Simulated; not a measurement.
# The cost of calculations on AgSi12N16

The system is a supercell of composition AgSi12N16 with a charge of −1 per cell. A run at the HSE06 level (29 atoms, 1×1×1 shifted k mesh) needed 6.1 s, on 8 threads of an Intel Xeon 6975P-C (Granite Rapids), building on an earlier run.

Cell: 29 atoms, edges of 7.663, 7.663 and 5.852 Å, angles of 90°, 90° and 120°, 10.26 Å³ per atom. Single points with forces, run with an electronic-structure code. Settings: a 1×1×1 shifted k mesh; no spin polarisation. Each run used 8 threads of an Intel Xeon 6975P-C (Granite Rapids).

| Method | Basis | Gap (eV) | Largest force (eV/Å) | Wall time | Notes |
| --- | --- | --- | --- | --- | --- |
| PBE | PAW (an earlier set), 550 eV | 2.09 | 0.015 | 1.2 s |  |
| r²SCAN | PAW (an earlier set), 500 eV | 2.40 | 0.240 | 2.1 s |  |
| HSE06 | PAW (an earlier set), 420 eV | 2.95 | 0.226 | 6.1 s | started from an earlier run; also populations and analysis of states |

No ratio to PBE is drawn for r²SCAN or HSE06, since the runs differ in settings. At one k point in this cell, the results of HSE06 may be off.

The HSE06 run was launched with `dft run input.yaml --threads 8 --pin off --max-ram 18841MiB --backend cpu --events-out ev --progress --plain --runs-dir out`.

Times are wall-clock times, each measured once on a shared host, where other jobs can slow it. The times of the program are those of a development build of December 2026. Gaps lie between the cell's highest filled and lowest empty level on the k mesh. The 1×1×1 mesh is coarse, and a denser one would cost more. Results belong to these settings; their convergence is not shown here.
